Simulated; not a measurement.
# What PBEsol and HSE06 cost for Zn16Si16P31

The system is a supercell of composition Zn16Si16P31. A run at the HSE06 level (63 atoms, 1×1×1 shifted k mesh) took 31 s, on one NVIDIA GB200 GPU and 8 threads of an Arm Neoverse V2. Every run below took under a minute.

Cell: 63 atoms, edges of 10.705, 10.705 and 10.445 Å, angles of 90°, 19.00 Å³ per atom. Single point with forces, populations and analysis of states, computed with an electronic-structure code. Settings: plane waves to 420 eV with PAW; a 1×1×1 shifted k mesh; spin-polarised; symmetry off. HSE06 took 31 s on one NVIDIA GB200 GPU and 8 threads of an Arm Neoverse V2. Result: largest force 0.346 eV/Å.

At one k point in this cell, the results of HSE06 may be off.

Starting cell: 63 atoms, edges of 10.705, 10.705 and 10.445 Å, angles of 90°, 19.00 Å³ per atom. Its atoms' positions may differ from those above. Relaxation of the atoms, run with an electronic-structure code. Further output: populations. Settings: plane waves to 420 eV with PAW; a 1×1×1 shifted k mesh; spin-polarised; symmetry off. PBEsol took 5.1 s on one NVIDIA GB200 GPU and 8 threads of an Arm Neoverse V2. Result: gap 0.34 eV, net moment 1.00 μB.

The HSE06 run was launched with `dft run in.yaml --threads 8 --pin off --max-ram 118750MiB --runs-dir r --events-out ev --progress --plain --backend cuda --devices 0, --max-vram 170GiB`.

Times are wall-clock times, each measured once on a host shared with other jobs, which makes it rough. Other jobs may have used the GPU too. The program was a development build of December 2026, and later builds may differ in speed. With spin, its times can include a search for a lower state. Gaps lie between the cell's highest filled and lowest empty level on the k mesh. The results hold for the settings shown, and need not be converged.
